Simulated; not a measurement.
What B2GP-PLYP and B97M-V cost for CH5AlBN

CH5AlBN (SMILES [NH2][Al]1[BH][CH2]1) has 9 atoms, and is taken here as neutral and with spin multiplicity 3, which need not be its ground state. A run at the B97M-V/cc-pVTZ-DK level (194 basis functions) needed 31 s, on 2 threads of an Arm Neoverse V2. Every run below took under a minute.

Neighbour distances include: Al–N 1.77 Å, Al–C 2.15 Å, Al–B 1.96 Å, B–C 1.46 Å. Single point, run with an electronic-structure code. Settings: cc-pVTZ-DK (194 functions); unrestricted. B97M-V took 31 s on 2 threads of an Arm Neoverse V2. Result: energy −363.47615 hartree.

Another geometry was used too. Neighbour distances include: Al–N 1.75 Å, Al–C 2.25 Å, Al–B 1.99 Å, B–C 1.69 Å. The geometry need not be a minimum. Single point, computed with an electronic-structure code. Settings: STO-3G (29 functions); unrestricted. B2GP-PLYP (8 frozen orbitals) took 2.8 s on 2 threads of an Arm Neoverse V2. Result: energy −357.98811 hartree.

The B97M-V/cc-pVTZ-DK run was launched with:
    dft run in.yaml --threads 2 --pin off --events-out ev --progress --plain --max-ram 4352MiB

Times are wall-clock times, each measured once on a shared host, where other jobs can slow it. The times of the program are those of a development build of December 2026. Unless noted, its times include a search for a lower state from other starts. The results hold for the settings shown, and need not be converged.
